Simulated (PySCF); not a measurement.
# C6H16N2: results and run times by method

C6H16N2 (SMILES CN(C)CCN(C)C) has 24 atoms, and is taken here as neutral and with spin multiplicity 1. A run at the B3LYP/ma-def2-SVP level (224 basis functions) finished in 15 s in PySCF, on 1 thread of an Arm Neoverse V1. Every run below took under a minute.

Neighbour distances: C–N 1.44 to 1.45 Å, C–C 1.52 Å, C–H 1.10 to 1.12 Å. Single points, computed with PySCF 2.14.0 (with in-house routines). Settings: ma-def2-SVP (224 functions); density fitting. Each one ran with 1 thread of an Arm Neoverse V1.
- B3LYP: 15 s; energy −347.50229 hartree, HOMO–LUMO gap 5.81 eV, dipole 0.71 D
- M06-2X (continuum solvent, water): 38 s; energy −347.31574 hartree, HOMO–LUMO gap 7.94 eV, dipole 1.33 D

No cost ratio is given, since the runs differ in settings.

Each time is the wall time of a single run on a shared host, where other jobs can slow it. The results hold for the settings shown, and need not be converged.
